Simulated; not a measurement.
# How long does CCSD(T) take for SbH3Br?

SbH3Br (SMILES [Br-].[SbH3]) has 5 atoms, and is taken here with a charge of −1 and with spin multiplicity 1. A run at the CCSD(T)/def2-TZVPPD level (164 basis functions) took 11 s, on 4 threads of an AMD EPYC 9R45 (Zen 5).

Neighbour distances: Sb–H 1.71 to 1.78 Å. No bond of normal length joins Br and SbH3, which come within 6.36 Å. Single points, computed with an electronic-structure code. Settings: def2-TZVPPD (164 functions); core potential. Hardware for each run: 4 threads of an AMD EPYC 9R45 (Zen 5).

| Method | Energy (hartree) | Correlation energy (hartree) | HOMO–LUMO gap (eV) | Wall time | Notes |
| --- | --- | --- | --- | --- | --- |
| PBE-D4 | −2815.86922 | – | – | 0.65 s |  |
| r²SCAN-D4 | −2816.34336 | – | – | 0.70 s |  |
| B3LYP-D4 | −2816.39448 | – | – | 0.60 s |  |
| PBE0-D4 | −2815.97203 | – | 2.91 | 0.55 s |  |
| ωB97M-V | −2816.06992 | – | – | 1.6 s |  |
| CCSD(T) | −2814.15759 | −0.69038 | – | 11 s | 13 frozen orbitals |

With matching settings and hardware, CCSD(T) took about 6.9 times as long as ωB97M-V.

The CCSD(T) run was launched with `dft run in.yaml --threads 4 --pin off --events-out ev --progress --plain --max-ram 9574MiB`.

Times are wall-clock times, each measured once on a host shared with other jobs, which makes it rough. The times of the program are those of a development build of December 2026. Unless noted, its times include a search for a lower state from other starts. The results hold for the settings shown, and need not be converged.
